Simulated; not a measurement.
# How long does CCSD(T) take for CH2AlCl2F?

CH2AlCl2F (SMILES [F][Al]([Cl])[CH2]Cl) has 7 atoms, and is taken here as neutral and with spin multiplicity 1. A run at the CCSD(T)/def2-SVP level (92 basis functions) took 14 s, on 1 thread of an AMD EPYC (Zen 3). Every run below took under a minute.

Neighbour distances include: Al–Cl 2.09 Å, C–Cl 1.82 Å, Al–F 1.65 Å, Al–C 1.97 Å. Single points, computed with an electronic-structure code. Each run used 1 thread of an AMD EPYC (Zen 3).

| Method | Basis | Energy (hartree) | Correlation energy (hartree) | HOMO–LUMO gap (eV) | Dipole (D) | Wall time | Notes |
| --- | --- | --- | --- | --- | --- | --- | --- |
| PBE0 | def2-TZVPD (230 functions) | −1301.67309 | – | 7.00 | 1.58 | 23 s | also forces |
| MP2 | def2-TZVPP (216 functions) | −1300.50921 | −0.86834 | – | – | 17 s | 17 frozen orbitals |
| CCSD(T) | def2-SVP (92 functions) | −1299.76543 | −0.70080 | – | – | 14 s | 17 frozen orbitals |

No ratio to PBE0/def2-TZVPD is drawn for MP2/def2-TZVPP or CCSD(T)/def2-SVP, since the runs differ in settings.

Another geometry was used too. Neighbour distances include: Al–Cl 2.02 Å, C–Cl 1.79 Å, Al–F 1.65 Å, Al–C 2.01 Å. Single point, run with an electronic-structure code. Settings: def2-SVP (92 functions); no search from other starts. r²SCAN-D4 took 5.8 s on 1 thread of an AMD EPYC (Zen 3). Result: energy −1301.50418 hartree.

The CCSD(T)/def2-SVP run was launched with `dft run input.yaml --threads 1 --pin off --max-ram 2610MiB --events-out events.jsonl --progress --plain --runs-dir runs`.

Each time is the wall time of a single run on a shared host, where other jobs can slow it. The program was a development build of December 2026, and later builds may differ in speed. Unless noted, its times include a search for a lower state from other starts. The results hold for the settings shown, and need not be converged.
